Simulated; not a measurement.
The cost of calculations on C4H4Ge

C4H4Ge (SMILES [CH][C][C+]([CH2+])[GeH-2]) has 9 atoms, and is taken here as neutral and with spin multiplicity 1. A run at the r²SCAN-D4/def2-SVP level (108 basis functions) took 1.8 s, on 2 threads of an Arm Neoverse V2.

Neighbour distances: Ge–C 2.03 Å, C–C 1.20 to 1.41 Å, Ge–H 1.63 Å, C–H 1.05 to 1.08 Å. Single points, computed with an electronic-structure code. Hardware for each run: 2 threads of an Arm Neoverse V2.

Method     Basis                     Energy (hartree)  HOMO–LUMO gap (eV)  Wall time  Notes
r²SCAN-D4  def2-SVP (108 functions)  −2231.21352       2.26                1.8 s      no search from other starts
HF         STO-3G (42 functions)     −2203.50074       –                   0.20 s

No ratio is drawn from the two times, since the runs differ in settings.

The r²SCAN-D4/def2-SVP run was launched with:
    dft run input.yaml --threads 2 --pin off --max-ram 5220MiB --events-out events.jsonl --progress --plain --runs-dir runs

Times are wall-clock times, each measured once on a host shared with other jobs, which makes it rough. The times of the program are those of a development build of December 2026. Unless noted, its times include a search for a lower state from other starts. Results belong to these settings; their convergence is not shown here.
